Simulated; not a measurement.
# AlTe3 at 3 levels of theory: results, times and hardware

AlTe3 has 4 atoms, and is taken here with a charge of +1 and with spin multiplicity 1. A run at the PBE0-D4/def2-TZVP level (187 basis functions) needed 7.0 s, on 4 threads of an Arm Neoverse V1. Every run below took under ten seconds.

Neighbour distances: Te–Te 2.81 Å, Al–Te 2.42 to 2.60 Å. Single points, run with an electronic-structure code. Settings: def2-TZVP (187 functions); no search from other starts; core potential. Each one ran with 4 threads of an Arm Neoverse V1.

| Method | Energy (hartree) | HOMO–LUMO gap (eV) | Wall time | Notes |
| --- | --- | --- | --- | --- |
| PBE-D4 | −1046.19816 | – | 2.3 s | started from an earlier run |
| r²SCAN-D4 | −1046.61962 | – | 7.0 s | started from an earlier run |
| PBE0-D4 | −1046.24524 | 0.82 | 7.0 s |  |

No ratio to PBE-D4 is drawn for r²SCAN-D4 or PBE0-D4, because of different settings or a start from an earlier run.

The PBE0-D4 run was launched with `dft run in.yaml --threads 4 --pin off --events-out ev --progress --plain --max-ram 4787MiB`.

Each time is the wall time of a single run on a shared host, where other jobs can slow it. The program was a development build of December 2026, and later builds may differ in speed. Results belong to these settings; their convergence is not shown here.
